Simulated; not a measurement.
# Timings for CoNiSn: PBE, r²SCAN and more

The system is a crystal of composition CoNiSn. A relaxation of cell and atoms at the r²SCAN-D3(BJ) level (6 atoms, 7×7×5 k mesh) needed 2.8 min, on 2 threads of an Arm Neoverse V1. Every run below took under five minutes.

Starting cell: 6 atoms, space group P6_3/mmc, edges of 4.259, 4.259 and 5.293 Å, angles of 90°, 90° and 120°, 13.86 Å³ per atom. Relaxations of cell and atoms, computed with an electronic-structure code. Settings: spin-polarised.

| Method | Basis | k mesh | Relaxed volume (Å³/atom) | Gap (eV) | Net moment (μB) | Wall time | Hardware |
| --- | --- | --- | --- | --- | --- | --- | --- |
| LDA | all-electron LAPW | 6×6×4 | 12.86 | none | 0.43 | 1.9 min | 4 threads, Intel Xeon Platinum 8375C (Ice Lake) |
| PBE | all-electron LAPW | 6×6×4 | 14.08 | none | 2.56 | 1.7 min | 4 threads, Intel Xeon Platinum 8375C (Ice Lake) |
| r²SCAN-D3(BJ) | PAW, 500 eV | 7×7×5 | 13.60 | none | 2.92 | 2.8 min | 2 threads, Arm Neoverse V1 |

No ratio to PBE is drawn for r²SCAN-D3(BJ), since the runs differ in hardware and settings.

The r²SCAN-D3(BJ) run was launched with `dft run input.yaml --threads 2 --pin off --max-ram 5632MiB --backend cpu --events-out ev --progress --plain --runs-dir out`.

Times are wall-clock times, each measured once on a host shared with other jobs, which makes it rough. The program was a development build of December 2026, and later builds may differ in speed. With spin, its times can include a search for a lower state. Some runs may not have reached the lowest state. The results hold for the settings shown, and need not be converged.
